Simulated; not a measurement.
# C3H8MgSn: results and run times by method

C3H8MgSn has 13 atoms, and is taken here as neutral and with spin multiplicity 1. A run at the r²SCAN-D4/def2-SVP level (126 basis functions) needed 6.9 s, on 2 threads of an Intel Xeon at 2.5 GHz (Skylake/Cascade Lake).

Neighbour distances include: Mg–Sn 3.00 Å, Sn–C 2.32 Å, Mg–C 2.46 to 2.55 Å, C–C 1.34 to 1.46 Å. Single points, computed with an electronic-structure code. Each one ran with 2 threads of an Intel Xeon at 2.5 GHz (Skylake/Cascade Lake).

| Method | Basis | Energy (hartree) | Wall time | Notes |
| --- | --- | --- | --- | --- |
| r²SCAN-D4 | def2-SVP (126 functions) | −533.26736 | 6.9 s | no search from other starts; core potential |
| HF | STO-3G (59 functions) | −6277.17746 | 2.6 s |  |

No ratio is drawn from the two times, since the runs differ in settings.

The r²SCAN-D4/def2-SVP run was launched with `dft run input.yaml --threads 2 --pin off --max-ram 4350MiB --events-out events.jsonl --progress --plain --runs-dir runs`.

Each time is the wall time of a single run on a shared host, where other jobs can slow it. The program was a development build of December 2026, and later builds may differ in speed. Unless noted, its times include a search for a lower state from other starts. The results hold for the settings shown, and need not be converged.
